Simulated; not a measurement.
# BPH6O3 at 3 levels of theory: results, times and hardware

BPH6O3 (SMILES [H]P1([H])(O)O[BH2-][OH+]1) has 11 atoms, and is taken here as neutral and with spin multiplicity 1. A run at the CCSD(T)/def2-SVP level (104 basis functions) finished in 7.8 s, on 2 threads of an Arm Neoverse V2. Every run below took under ten seconds.

Neighbour distances include: P–O 1.56 to 2.09 Å, B–O 1.53 to 1.55 Å, P–H 1.40 to 1.41 Å, O–H 0.96 to 0.97 Å. Single points, run with an electronic-structure code. Each run used 2 threads of an Arm Neoverse V2.

| Method | Basis | Energy (hartree) | Correlation energy (hartree) | Wall time | Notes |
| --- | --- | --- | --- | --- | --- |
| MP2 | def2-TZVPP (250 functions) | −594.71409 | −1.00939 | 4.5 s | 9 frozen orbitals |
| CCSD(T) | def2-SVP (104 functions) | −594.09673 | −0.84840 | 7.8 s | 9 frozen orbitals |

No ratio is drawn from the two times, since the runs differ in settings.

Another geometry was used too. Neighbour distances include: P–O 1.51 to 2.08 Å, B–O 1.52 to 1.59 Å, P–H 1.37 to 1.38 Å, O–H 0.96 Å. Single point, run with an electronic-structure code. Settings: def2-SVP (104 functions); no search from other starts. r²SCAN-D4 took 2.1 s on 2 threads of an Arm Neoverse V2. Result: energy −595.07418 hartree, HOMO–LUMO gap 6.36 eV.

The CCSD(T)/def2-SVP run was launched with `dft run input.yaml --threads 2 --pin off --max-ram 5220MiB --events-out events.jsonl --progress --plain --runs-dir runs`.

Each time is the wall time of a single run on a host shared with other jobs, which makes it rough. The program was a development build of December 2026, and later builds may differ in speed. Unless noted, its times include a search for a lower state from other starts. The results hold for the settings shown, and need not be converged.
